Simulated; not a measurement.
# C2H4FNaSi at 2 levels of theory: results, times and hardware

C2H4FNaSi has 9 atoms, and is taken here as neutral and with spin multiplicity 1. A run at the r²SCAN-D4/def2-SVP level (95 basis functions) took 1.4 s, on 2 threads of an Intel Xeon at 2.7 GHz. Every run below took under ten seconds.

Neighbour distances include: Si–F 1.63 Å, Si–C 1.88 Å, Na–C 2.27 Å, C–C 1.34 Å. Single points, computed with an electronic-structure code. Each one ran with 2 threads of an Intel Xeon at 2.7 GHz.
- r²SCAN-D4 (def2-SVP, 95 functions; no search from other starts): 1.4 s; energy −629.80479 hartree
- HF (STO-3G, 37 functions): 0.28 s; energy −620.56390 hartree

No cost ratio is given, since the runs differ in settings.

The r²SCAN-D4/def2-SVP run was launched with `dft run input.yaml --threads 2 --pin off --max-ram 4350MiB --events-out events.jsonl --progress --plain --runs-dir runs`.

Each time is the wall time of a single run on a shared host, where other jobs can slow it. The times of the program are those of a development build of December 2026. Unless noted, its times include a search for a lower state from other starts. The results hold for the settings shown, and need not be converged.
